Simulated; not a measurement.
# Timings for CH3OSi2: PBE, CCSD(T) and more

CH3OSi2 has 7 atoms, and is taken here with a charge of +1 and with spin multiplicity 1. A run at the CCSD(T)/def2-TZVPP level (188 basis functions) finished in 33 s, on 2 threads of an Arm Neoverse V2. Every run below took under a minute.

Neighbour distances: Si–Si 2.71 Å, Si–O 1.50 Å, Si–C 1.84 Å, C–H 1.10 Å. Single points, run with an electronic-structure code. Settings: def2-TZVPP (188 functions). Each one ran with 2 threads of an Arm Neoverse V2.

| Method | Energy (hartree) | Correlation energy (hartree) | HOMO–LUMO gap (eV) | Wall time | Notes |
| --- | --- | --- | --- | --- | --- |
| PBE-D4 | −693.43524 | – | – | 1.9 s |  |
| r²SCAN-D4 | −693.73047 | – | – | 3.4 s |  |
| B3LYP-D4 | −693.90216 | – | – | 2.3 s |  |
| PBE0-D4 | −693.47549 | – | 4.03 | 2.2 s |  |
| ωB97M-V | −693.77683 | – | – | 7.5 s |  |
| CCSD(T) | −692.74153 | −0.65729 | – | 33 s | 12 frozen orbitals |

At the same numerical settings on the same kind of machine, r²SCAN-D4 took about 1.8 times as long as PBE-D4, ωB97M-V about 4.0 times and CCSD(T) about 17 times.

The CCSD(T) run was launched with `dft run in.yaml --threads 2 --pin off --events-out ev --progress --plain --max-ram 4352MiB`.

Times are wall-clock times, each measured once on a host shared with other jobs, which makes it rough. The program was a development build of December 2026, and later builds may differ in speed. Unless noted, its times include a search for a lower state from other starts. The results hold for the settings shown, and need not be converged.
